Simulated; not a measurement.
# Timings for C6H9NO: r²SCAN, CCSD(T) and more

C6H9NO (SMILES CC1CC(C=O)C=N1) has 17 atoms, and is taken here as neutral and with spin multiplicity 1. A run at the CCSD(T)/def2-SVP level (157 basis functions) needed 2.1 min, on 2 threads of an Arm Neoverse V1. Every run below took under five minutes.

Neighbour distances: C–O 1.20 Å, C–N 1.27 to 1.47 Å, C–C 1.52 to 1.55 Å, C–H 1.10 to 1.12 Å. Single points, computed with an electronic-structure code. Each run used 2 threads of an Arm Neoverse V1.
- MP2 (def2-TZVPP, 374 functions; 8 frozen orbitals): 28 s; energy −363.28617 hartree, correlation energy −1.41449 hartree
- CCSD(T) (def2-SVP, 157 functions; 8 frozen orbitals): 2.1 min; energy −362.72672 hartree, correlation energy −1.26386 hartree

No ratio is drawn from the two times, since the runs differ in settings.

Another geometry was used too. Neighbour distances: C–O 1.20 Å, C–N 1.25 to 1.45 Å, C–C 1.50 to 1.55 Å, C–H 1.08 to 1.11 Å. Single point, run with an electronic-structure code. Settings: def2-SVP (157 functions); no search from other starts. r²SCAN-D4 took 4.5 s on 2 threads of an Arm Neoverse V1. Result: energy −363.52484 hartree, HOMO–LUMO gap 4.18 eV.

The CCSD(T)/def2-SVP run was launched with `dft run input.yaml --threads 2 --pin off --max-ram 5220MiB --events-out events.jsonl --progress --plain --runs-dir runs`.

Times are wall-clock times, each measured once on a host shared with other jobs, which makes it rough. The program was a development build of December 2026, and later builds may differ in speed. Unless noted, its times include a search for a lower state from other starts. The results hold for the settings shown, and need not be converged.
